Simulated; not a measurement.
# C2H6ClNSi: results and run times by method

C2H6ClNSi (SMILES N=C([SiH3])CCl) has 11 atoms, and is taken here as neutral and with spin multiplicity 1. A run at the CCSD(T)/def2-TZVPP level (261 basis functions) needed 2.5 min, on 4 threads of an Arm Neoverse V2. Every run below took under five minutes.

Neighbour distances include: C–Cl 1.77 Å, Si–C 1.90 Å, C–N 1.26 Å, C–C 1.51 Å. Single points, run with an electronic-structure code. Each run used 4 threads of an Arm Neoverse V2.

| Method | Basis | Energy (hartree) | Correlation energy (hartree) | HOMO–LUMO gap (eV) | Dipole (D) | Wall time | Notes |
| --- | --- | --- | --- | --- | --- | --- | --- |
| PBE-D4 | def2-TZVPP (261 functions) | −883.81035 | – | 4.20 | 2.01 | 2.5 s | also forces |
| r²SCAN-D4 | def2-TZVPP (261 functions) | −884.17782 | – | 4.68 | 2.09 | 5.0 s | also forces |
| PBE0-D4 | def2-TZVPP (261 functions) | −883.88550 | – | 6.71 | – | 3.1 s |  |
| ωB97M-V | def2-TZVPP (261 functions) | −884.20692 | – | 11.21 | 2.11 | 12 s | also forces |
| ωB97X-V | def2-TZVPP (261 functions) | −884.15982 | – | 11.43 | – | 8.0 s |  |
| B2PLYP | def2-TZVPP (261 functions) | −883.94573 | – | – | – | 5.5 s | 13 frozen orbitals |
| MP2 | def2-QZVPP (491 functions) | −883.09707 | −0.91198 | – | – | 23 s | 13 frozen orbitals |
| CCSD(T) | def2-TZVPP (261 functions) | −883.09900 | −0.94173 | – | – | 2.5 min | 13 frozen orbitals |

At the same numerical settings on the same kind of machine, r²SCAN-D4/def2-TZVPP took about 2.0 times as long as PBE-D4/def2-TZVPP, and ωB97M-V/def2-TZVPP about 4.6 times. No ratio to PBE-D4/def2-TZVPP is drawn for the other higher levels, since the runs differ in settings.

The CCSD(T)/def2-TZVPP run was launched with `dft run in.yaml --threads 4 --pin off --events-out ev --progress --plain --max-ram 10444MiB`.

Each time is the wall time of a single run on a host shared with other jobs, which makes it rough. The times of the program are those of a development build of December 2026. Unless noted, its times include a search for a lower state from other starts. The results hold for the settings shown, and need not be converged.
